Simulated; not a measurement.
# What PBE and r²SCAN cost for K2SeI6

The system is a crystal of composition K2SeI6. A run at the r²SCAN level (9 atoms, 4×4×4 k mesh) finished in 25 s, on 2 threads of an Arm Neoverse V1. Every run below took under a minute.

Cell: 9 atoms, space group Fm-3m, edges of 8.071 Å, angles of 60°, 41.31 Å³ per atom. Single points with forces, stress and bands on a path, run with an electronic-structure code. Settings: a 4×4×4 k mesh; no spin polarisation. Each run used 2 threads of an Arm Neoverse V1.
- PBE (plane waves to 420 eV with PAW): 11 s; gap 0.64 eV, pressure 0.4 GPa, largest force 0.057 eV/Å
- r²SCAN (plane waves to 500 eV with PAW): 25 s; gap 0.84 eV, pressure 0.0 GPa, largest force 0.002 eV/Å

No cost ratio is given, since the runs differ in settings.

The r²SCAN run was launched with `dft run input.yaml --threads 2 --pin off --max-ram 3686MiB --backend cpu --events-out ev --progress --plain --runs-dir out`.

Times are wall-clock times, each measured once on a shared host, where other jobs can slow it. The program was a development build of December 2026, and later builds may differ in speed. Gaps are read on the k mesh, which can miss the band edges. Results belong to these settings; their convergence is not shown here.
